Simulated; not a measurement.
# What r²SCAN and CCSD(T) cost for CH2B2F

CH2B2F (SMILES [BH-]#CBF) has 6 atoms, and is taken here with a charge of −1 and with spin multiplicity 1. A run at the CCSD(T)/def2-SVPD level (99 basis functions) finished in 19 s, on 1 thread of an AMD EPYC (Zen 3). Every run below took under a minute.

Neighbour distances: B–F 1.40 Å, B–C 1.35 to 1.47 Å, B–H 1.19 to 1.23 Å. Single points, run with an electronic-structure code. Hardware for each run: 1 thread of an AMD EPYC (Zen 3).

| Method | Basis | Energy (hartree) | Correlation energy (hartree) | HOMO–LUMO gap (eV) | Wall time | Notes |
| --- | --- | --- | --- | --- | --- | --- |
| PBE0 | def2-TZVPD (169 functions) | −188.73841 | – | 4.20 | 11 s | also forces |
| MP2 | def2-TZVPPD (185 functions) | −188.54186 | −0.62062 | – | 12 s | 4 frozen orbitals |
| CCSD(T) | def2-SVPD (99 functions) | −188.26119 | −0.55777 | – | 19 s | 4 frozen orbitals |

No ratio to PBE0/def2-TZVPD is drawn for MP2/def2-TZVPPD or CCSD(T)/def2-SVPD, since the runs differ in settings.

Another geometry was used too. Neighbour distances: B–F 1.42 Å, B–C 1.34 to 1.45 Å, B–H 1.18 to 1.22 Å. Single point, computed with an electronic-structure code. Settings: def2-SVPD (99 functions); no search from other starts. r²SCAN-D4 took 4.5 s on 1 thread of an AMD EPYC (Zen 3). Result: energy −188.64351 hartree.

The CCSD(T)/def2-SVPD run was launched with `dft run input.yaml --threads 1 --pin off --max-ram 2610MiB --events-out events.jsonl --progress --plain --runs-dir runs`.

Times are wall-clock times, each measured once on a host shared with other jobs, which makes it rough. The program was a development build of December 2026, and later builds may differ in speed. Unless noted, its times include a search for a lower state from other starts. Results belong to these settings; their convergence is not shown here.
